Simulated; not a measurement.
The cost of calculations on Ga27P27H

The system is a supercell of composition Ga27P27H with a charge of +1 per cell. A run at the HSE06 level (55 atoms, 1×1×1 shifted k mesh) took 17 s, on one NVIDIA H100 GPU and 2 threads of an AMD EPYC 7R13 (Zen 3), building on an earlier run. Every run below took under a minute.

Cell: 55 atoms, edges of 11.565 Å, angles of 60°, 19.88 Å³ per atom. Single points with forces, computed with an electronic-structure code. Settings: no spin polarisation. Hardware for each run: one NVIDIA H100 GPU and 2 threads of an AMD EPYC 7R13 (Zen 3).

Method  Basis                         k mesh         Gap (eV)  Largest force (eV/Å)  Wall time  Notes
PBE     PAW (an earlier set), 420 eV  2×2×2 shifted  1.09      0.035                 8.8 s      started from an earlier run; also populations and analysis of states
r²SCAN  PAW (an earlier set), 500 eV  2×2×2 shifted  1.30      0.298                 6.0 s
HSE06   PAW (an earlier set), 420 eV  1×1×1 shifted  –         0.879                 17 s       started from an earlier run; also populations and analysis of states

No ratio to PBE is drawn for r²SCAN or HSE06, since the runs differ in settings. At one k point in this cell, the results of HSE06 may be off.

Times are wall-clock times, each measured once on a host shared with other jobs, which makes it rough. Other jobs may have used the GPU too. The program was a development build of December 2026, and later builds may differ in speed. Gaps lie between the cell's highest filled and lowest empty level on the k mesh. The results hold for the settings shown, and need not be converged.
